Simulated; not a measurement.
# What PBE and CCSD(T) cost for Al2S2

Al2S2 has 4 atoms, and is taken here as neutral and with spin multiplicity 5, which need not be its ground state. A run at the CCSD(T)/def2-TZVPP level (168 basis functions) took 52 s, on 2 threads of an Arm Neoverse V2, building on an earlier run. Every run below took under a minute.

Neighbour distances: Al–S 2.28 Å, Al–Al 2.57 Å. Single points, computed with an electronic-structure code. Settings: unrestricted; no search from other starts; started from an earlier run. Each run used 2 threads of an Arm Neoverse V2.

| Method | Basis | Energy (hartree) | Correlation energy (hartree) | Wall time | Notes |
| --- | --- | --- | --- | --- | --- |
| PBE-D4 | def2-TZVP (148 functions) | −1280.68940 | – | 2.8 s |  |
| revPBE-D4 | def2-TZVP (148 functions) | −1281.05625 | – | 2.8 s |  |
| r²SCAN-D4 | def2-TZVP (148 functions) | −1281.19240 | – | 7.5 s |  |
| HF | def2-TZVP (148 functions) | −1278.95800 | – | 4.4 s |  |
| BHLYP-D4 | def2-TZVP (148 functions) | −1281.27866 | – | 4.7 s |  |
| HSE06-D4 | def2-TZVP (148 functions) | −1280.76362 | – | 4.1 s |  |
| PBE0-D4 | def2-TZVP (148 functions) | −1280.78943 | – | 4.5 s |  |
| MP2 | def2-TZVP (148 functions) | −1279.37913 | −0.42112 | 2.7 s | 20 frozen orbitals |
| RPA@PBE | def2-TZVP (148 functions) | −1279.65853 | −0.76036 | 4.2 s | 20 frozen orbitals |
| CCSD(T) | def2-TZVPP (168 functions) | −1279.45230 | −0.49396 | 52 s | 20 frozen orbitals |

No ratio to PBE-D4/def2-TZVP is drawn for the higher levels, because of different settings or a start from an earlier run.

The CCSD(T)/def2-TZVPP run was launched with `dft run in.yaml --threads 2 --pin off --events-out ev --progress --plain --max-ram 4352MiB`.

Each time is the wall time of a single run on a host shared with other jobs, which makes it rough. The times of the program are those of a development build of December 2026. The results hold for the settings shown, and need not be converged.
